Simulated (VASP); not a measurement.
# The cost of calculations on OsI

The system is a crystal of composition OsI. A relaxation of cell and atoms at the r²SCAN level (2 atoms, 8×8×5 k mesh) finished in 41 min in VASP, with 1 MPI rank on an Intel Xeon Platinum 8259CL (Cascade Lake).

Starting cell: 2 atoms, space group Cmmm, edges of 3.407, 3.407 and 5.470 Å, angles of 90°, 90° and 110°, 29.82 Å³ per atom. Relaxations of cell and atoms, run with VASP 6.6.1. Settings: plane waves to 600 eV with PAW (I, Os); an 8×8×5 k mesh; no spin polarisation.
- PBE: 3.8 min with 1 MPI rank on an Intel Xeon 6975P-C (Granite Rapids); relaxed volume 20.35 Å³/atom, no gap
- PBEsol: 3.2 min with 1 MPI rank on an Intel Xeon 6975P-C (Granite Rapids); relaxed volume 19.31 Å³/atom, no gap
- r²SCAN: 41 min with 1 MPI rank on an Intel Xeon Platinum 8259CL (Cascade Lake); relaxed volume 20.28 Å³/atom, no gap

No ratio to PBE is drawn for r²SCAN, since the runs differ in hardware and settings. The cell relaxes to 20.28 Å³ per atom with r²SCAN, against 20.35 with PBE.

The r²SCAN run was launched with `mpirun -np 1 vasp_std > vasp.out`.

Each time is the wall time of a single run on a host shared with other jobs, which makes it rough. Results belong to these settings; their convergence is not shown here.
